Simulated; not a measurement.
# How long does CCSD(T) take for CH2AlPSn?

CH2AlPSn has 6 atoms, and is taken here as neutral and with spin multiplicity 1. A run at the CCSD(T)/def2-SVP level (86 basis functions) took 6.0 s, on 1 thread of an Arm Neoverse V2. Every run below took under a minute.

Neighbour distances include: Sn–P 2.44 Å, Sn–C 2.26 Å, Al–P 2.35 Å, C–P 1.93 Å. Single points, computed with an electronic-structure code. Settings: core potential. Hardware for each run: 1 thread of an Arm Neoverse V2.

| Method | Basis | Energy (hartree) | Correlation energy (hartree) | HOMO–LUMO gap (eV) | Dipole (D) | Wall time | Notes |
| --- | --- | --- | --- | --- | --- | --- | --- |
| PBE0 | def2-TZVPD (197 functions) | −837.12627 | – | 3.29 | 1.76 | 12 s | also forces |
| MP2 | def2-TZVPP (193 functions) | −835.73384 | −0.70059 | – | – | 8.1 s | 15 frozen orbitals |
| CCSD(T) | def2-SVP (86 functions) | −835.24175 | −0.46266 | – | – | 6.0 s | 15 frozen orbitals |

No ratio to PBE0/def2-TZVPD is drawn for MP2/def2-TZVPP or CCSD(T)/def2-SVP, since the runs differ in settings.

The CCSD(T)/def2-SVP run was launched with `dft run input.yaml --threads 1 --pin off --max-ram 2610MiB --events-out events.jsonl --progress --plain --runs-dir runs`.

Times are wall-clock times, each measured once on a host shared with other jobs, which makes it rough. The times of the program are those of a development build of December 2026. Unless noted, its times include a search for a lower state from other starts. Results belong to these settings; their convergence is not shown here.
